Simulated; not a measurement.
# The cost of calculations on CH5BOSi

CH5BOSi (SMILES BO.C#[SiH]) has 9 atoms, and is taken here as neutral and with spin multiplicity 1. A run at the r²SCAN-D4/def2-SVP level (85 basis functions) took 0.62 s, on 2 threads of an Intel Xeon 6975P-C (Granite Rapids). Every run below took under ten seconds.

Neighbour distances include: Si–C 1.70 Å, B–O 1.33 Å, Si–H 1.46 Å, O–H 0.96 Å. No bond of normal length joins CH2Si and BH3O, which come within 2.86 Å. Single points, run with an electronic-structure code. Hardware for each run: 2 threads of an Intel Xeon 6975P-C (Granite Rapids).

| Method | Basis | Energy (hartree) | Wall time | Notes |
| --- | --- | --- | --- | --- |
| r²SCAN-D4 | def2-SVP (85 functions) | −430.21505 | 0.62 s | no search from other starts |
| HF | STO-3G (29 functions) | −423.87180 | 0.10 s |  |

No ratio is drawn from the two times, since the runs differ in settings.

The r²SCAN-D4/def2-SVP run was launched with `dft run input.yaml --threads 2 --pin off --max-ram 4350MiB --events-out events.jsonl --progress --plain --runs-dir runs`.

Times are wall-clock times, each measured once on a shared host, where other jobs can slow it. The times of the program are those of a development build of December 2026. Unless noted, its times include a search for a lower state from other starts. The results hold for the settings shown, and need not be converged.
